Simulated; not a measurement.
# How long does PBE0 take for BaMgF4?

The system is a crystal of composition BaMgF4. A run at the PBE0 level (12 atoms, 4×4×2 k mesh) finished in 1.9 min, on 4 threads of an Arm Neoverse V1. Every run below took under ten minutes.

Starting cell: 12 atoms, space group Cmc2_1, edges of 7.545, 7.545 and 5.820 Å, angles of 90°, 90° and 148.3°, 14.53 Å³ per atom. Relaxations of cell and atoms, computed with an electronic-structure code. Settings: a 6×6×4 k mesh; no spin polarisation.

| Method | Basis | Relaxed volume (Å³/atom) | Gap (eV) | Wall time | Hardware | Notes |
| --- | --- | --- | --- | --- | --- | --- |
| PBE | PAW, 420 eV | 15.22 | 6.85 | 5.7 min | 1 thread, Intel Xeon 6975P-C (Granite Rapids) |  |
| r²SCAN | PAW, 500 eV | 14.48 | 8.01 | 51 s | 8 threads, Intel Xeon 6975P-C (Granite Rapids) | also fields on a grid |

No ratio is drawn from the two times, since the runs differ in hardware and settings.

Another cell: 12 atoms, space group Cmc2_1, edges of 7.527, 7.527 and 5.831 Å, angles of 90°, 90° and 148.2°, 14.50 Å³ per atom. Single point with forces, stress, DOS, Bader charges, populations and fields on a grid, run with an electronic-structure code. Settings: plane waves to 420 eV with PAW (an earlier set); a 4×4×2 k mesh; no spin polarisation. PBE0 took 1.9 min on 4 threads of an Arm Neoverse V1. Result: gap 10.07 eV, pressure 0.6 GPa, largest force 0.082 eV/Å.

The PBE0 run was launched with `dft run input.yaml --threads 4 --pin off --max-ram 10240MiB --backend cpu --events-out ev --progress --plain --runs-dir out`.

Each time is the wall time of a single run on a host shared with other jobs, which makes it rough. The times of the program are those of a development build of December 2026. Gaps are read on the k mesh, which can miss the band edges. The results hold for the settings shown, and need not be converged.
